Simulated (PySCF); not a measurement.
# CH3CeN at 4 levels of theory: results, times and hardware

CH3CeN has 6 atoms, and is taken here with a charge of −1 and with spin multiplicity 1. A run at the PBE0 level (76 basis functions) took 3.1 s in PySCF, on 2 threads of an Arm Neoverse V1, building on an earlier run. Every run below took under ten seconds.

Neighbour distances: Ce–N 1.95 Å, Ce–C 2.68 Å, C–H 1.12 Å. Single points with forces, computed with PySCF 2.14.0. Settings: Ce lcecp-1-SVP with ECP47, N def2-SVP, C def2-SVP, H def2-SVP (76 functions); density fitting; one f electron in the core, outside the multiplicity; started from an earlier run. Each one ran with 2 threads of an Arm Neoverse V1.

| Method | Energy (hartree) | HOMO–LUMO gap (eV) | Wall time |
| --- | --- | --- | --- |
| BP86 | −126.82236 | 0.50 | 3.7 s |
| PBE | −126.64724 | 0.40 | 3.5 s |
| PBE0 | −126.61545 | 1.72 | 3.1 s |
| ωB97X | −126.69177 | 5.02 | 4.2 s |

No ratio to PBE is drawn for PBE0 or ωB97X, because of a start from an earlier run. The highest filled level lies above zero in at least one run, where the extra charge is then held only by the finite basis.

The PBE0 run was launched with `OMP_NUM_THREADS=2 python run.py`.

Each time is the wall time of a single run on a host shared with other jobs, which makes it rough. Results belong to these settings; their convergence is not shown here.
